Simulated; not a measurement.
# Timings for CH8N2Si3: r²SCAN, CCSD(T) and more

CH8N2Si3 (SMILES N#C[SiH2]N[SiH2][SiH3]) has 14 atoms, and is taken here as neutral and with spin multiplicity 1. A run at the CCSD(T)/def2-SVP level (136 basis functions) took 8.4 s, on 2 threads of an Intel Xeon 6975P-C (Granite Rapids). Every run below took under ten seconds.

Neighbour distances include: Si–Si 2.35 Å, Si–N 1.72 to 1.76 Å, Si–C 1.87 Å, C–N 1.17 Å. Single points, computed with an electronic-structure code. Each run used 2 threads of an Intel Xeon 6975P-C (Granite Rapids).

| Method | Basis | Energy (hartree) | Correlation energy (hartree) | Wall time | Notes |
| --- | --- | --- | --- | --- | --- |
| MP2 | def2-TZVPP (331 functions) | −1019.28597 | −0.91826 | 8.7 s | 18 frozen orbitals |
| CCSD(T) | def2-SVP (136 functions) | −1018.71591 | −0.83841 | 8.4 s | 18 frozen orbitals |

No cost ratio is given, since the runs differ in settings.

Another geometry was used too. Neighbour distances include: Si–Si 2.30 Å, Si–N 1.72 to 1.75 Å, Si–C 1.87 Å, C–N 1.15 Å. Single point, computed with an electronic-structure code. Settings: def2-SVP (136 functions); no search from other starts. r²SCAN-D4 took 1.5 s on 2 threads of an Intel Xeon 6975P-C (Granite Rapids). Result: energy −1020.36332 hartree, HOMO–LUMO gap 5.23 eV.

The CCSD(T)/def2-SVP run was launched with `dft run input.yaml --threads 2 --pin off --max-ram 5220MiB --events-out events.jsonl --progress --plain --runs-dir runs`.

Each time is the wall time of a single run on a host shared with other jobs, which makes it rough. The times of the program are those of a development build of December 2026. Unless noted, its times include a search for a lower state from other starts. The results hold for the settings shown, and need not be converged.
